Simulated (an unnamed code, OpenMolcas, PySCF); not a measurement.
# Timings for C6H10: PBE and more

C6H10 (SMILES C1CC2CC2C1) has 16 atoms, and is taken here as neutral and with spin multiplicity 3, which need not be its ground state.

Neighbour distances: C–C 1.50 to 1.53 Å, C–H 1.08 to 1.10 Å. Single points, computed with OpenMolcas 26.06. Settings: 6-31G* (104 functions); unrestricted. Each run used 1 thread of an Arm Neoverse V1.

| Method | Energy (hartree) | Dipole (D) | Wall time |
| --- | --- | --- | --- |
| BLYP | −234.17752 | 1.91 | 4.1 min |
| PBE | −234.00117 | 2.00 | 3.8 min |
| M06-L | −234.28002 | 2.19 | 5.2 min |
| r²SCAN | −234.17119 | 2.29 | 5.6 min |
| HF | −232.65750 | 3.31 | 36 s |
| B3LYP | −234.31626 | 2.17 | 3.4 min |
| BHLYP | −234.14667 | 2.51 | 5.1 min |
| PBE0 | −234.03151 | 2.31 | 3.1 min |

With matching settings and hardware, r²SCAN took about 1.5 times as long as PBE, and PBE0 about 0.80 times. A ratio under one can come from fewer iterations or a quieter host.

Neighbour distances: C–C 1.50 to 1.53 Å, C–H 1.08 to 1.10 Å. Single point with forces, run with the unnamed code. Settings: x2c-TZVPPall (326 functions); unrestricted; B2GP-PLYP (6 frozen orbitals) on one NVIDIA H100 GPU and 2 threads of an AMD EPYC 7R13 (Zen 3). Result: energy −234.24401 hartree.

Another geometry was used too. Neighbour distances: C–C 1.50 to 1.54 Å, C–H 1.08 to 1.09 Å. Single points, run with PySCF 2.14.0. Settings: 6-31G* (104 functions); unrestricted. Each one ran with 1 thread of an AMD EPYC 9R45 (Zen 5).

| Method | Energy (hartree) | Dipole (D) |
| --- | --- | --- |
| PBE | −233.99768 | 1.95 |
| r²SCAN | −234.16749 | 2.23 |
| PBE0 | −234.02778 | 2.25 |

The B2GP-PLYP/x2c-TZVPPall run was launched with `dft run in.yaml --threads 2 --pin off --events-out ev --progress --plain --max-ram 32768MiB --backend cuda --devices 0, --max-vram 18GiB`.

Each time is the wall time of a single run on a host shared with other jobs, which makes it rough. The unnamed code was a development build of December 2026. The results hold for the settings shown, and need not be converged.
